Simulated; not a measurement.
# The cost of calculations on C2HLiO

C2HLiO (SMILES [Li][C]#CO) has 5 atoms, and is taken here as neutral and with spin multiplicity 1. A run at the CCSD(T)/def2-TZVPP level (126 basis functions) needed 35 s, on 1 thread of an AMD EPYC (Zen 3). Every run below took under a minute.

Neighbour distances: C–O 1.33 Å, C–C 1.21 Å, Li–C 1.84 Å, O–H 0.96 Å. Single points, computed with an electronic-structure code. Hardware for each run: 1 thread of an AMD EPYC (Zen 3).

| Method | Basis | Energy (hartree) | Wall time | Notes |
| --- | --- | --- | --- | --- |
| r²SCAN-D4 | def2-SVP (56 functions) | −159.25668 | 3.0 s | no search from other starts |
| HF | STO-3G (21 functions) | −156.45139 | 0.44 s |  |

No cost ratio is given, since the runs differ in settings.

Another geometry was used too. Neighbour distances: C–O 1.33 Å, C–C 1.23 Å, Li–C 1.88 Å, O–H 0.97 Å. Single point, run with an electronic-structure code. Settings: def2-TZVPP (126 functions). CCSD(T) (3 frozen orbitals) took 35 s on 1 thread of an AMD EPYC (Zen 3). Result: energy −159.22263 hartree, correlation energy −0.61411 hartree.

The CCSD(T)/def2-TZVPP run was launched with `dft run input.yaml --threads 1 --pin off --max-ram 2610MiB --events-out events.jsonl --progress --plain --runs-dir runs`.

Times are wall-clock times, each measured once on a shared host, where other jobs can slow it. The program was a development build of December 2026, and later builds may differ in speed. Unless noted, its times include a search for a lower state from other starts. Results belong to these settings; their convergence is not shown here.
